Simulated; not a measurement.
# What PBE and HSE06 cost for NbW31S63

The system is a supercell of composition NbW31S63. A run at the HSE06 level (95 atoms, 1×1×1 shifted k mesh) finished in 1.7 min, on one NVIDIA H100 GPU and 4 threads of an AMD EPYC 7R13 (Zen 3), building on an earlier run. Every run below took under five minutes.

Cell: 95 atoms, edges of 12.508, 12.508 and 12.165 Å, angles of 90°, 90° and 120°, 17.35 Å³ per atom. Single points with forces, run with an electronic-structure code. Settings: spin-polarised; total moment held. Hardware for each run: one NVIDIA H100 GPU and 4 threads of an AMD EPYC 7R13 (Zen 3).
- PBE (plane waves to 420 eV with PAW (an earlier set); 2×2×2 shifted mesh; started from an earlier run; also populations, field gradients and analysis of states): 47 s; no gap, largest force 0.070 eV/Å, net moment 1.00 μB
- r²SCAN (plane waves to 500 eV with PAW (an earlier set); 1×1×1 shifted mesh): 22 s; gap 0.06 eV, largest force 0.292 eV/Å, net moment 1.00 μB
- HSE06 (plane waves to 420 eV with PAW (an earlier set); 1×1×1 shifted mesh; started from an earlier run; also populations, field gradients and analysis of states): 1.7 min; largest force 0.526 eV/Å

No ratio to PBE is drawn for r²SCAN or HSE06, since the runs differ in settings. At one k point in this cell, the results of HSE06 may be off.

Each time is the wall time of a single run on a host shared with other jobs, which makes it rough. Other jobs may have used the GPU too. The program was a development build of December 2026, and later builds may differ in speed. With spin, its times can include a search for a lower state. Gaps lie between the cell's highest filled and lowest empty level on the k mesh. Results belong to these settings; their convergence is not shown here.
